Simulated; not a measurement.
# What PBE and PBE0 cost for C14H6F6S3

C14H6F6S3 (SMILES FC(F)(F)c1ccc(-c2ccc(-c3ccc(C(F)(F)F)s3)s2)s1) has 29 atoms, and is taken here as neutral and with spin multiplicity 3, which need not be its ground state. A run at the PBE0-D4/def2-TZVP level (767 basis functions) finished in 22 s, on one NVIDIA H100 GPU and 2 threads of an AMD EPYC 7R13 (Zen 3).

Neighbour distances: C–S 1.74 to 1.75 Å, C–F 1.35 to 1.36 Å, C–C 1.38 to 1.50 Å, C–H 1.10 Å. Single points, computed with an electronic-structure code. Settings: def2-TZVP (767 functions); unrestricted; no search from other starts; density fitting. Each run used one NVIDIA H100 GPU and 2 threads of an AMD EPYC 7R13 (Zen 3).

| Method | Energy (hartree) | Wall time | Notes |
| --- | --- | --- | --- |
| PBE-D4 | −2329.51021 | 14 s | started from an earlier run |
| PBE0-D4 | −2329.60819 | 22 s |  |

No cost ratio is given, since the runs differ in settings. A busy host probably lengthened the runs of PBE-D4 and PBE0-D4.

The PBE0-D4 run was launched with `dft run in.yaml --threads 2 --pin off --events-out ev --progress --plain --max-ram 32768MiB --backend cuda --devices 0, --max-vram 18GiB`.

Each time is the wall time of a single run on a host shared with other jobs, which makes it rough. Other jobs may have used the GPU too. The program was a development build of December 2026, and later builds may differ in speed. The results hold for the settings shown, and need not be converged.
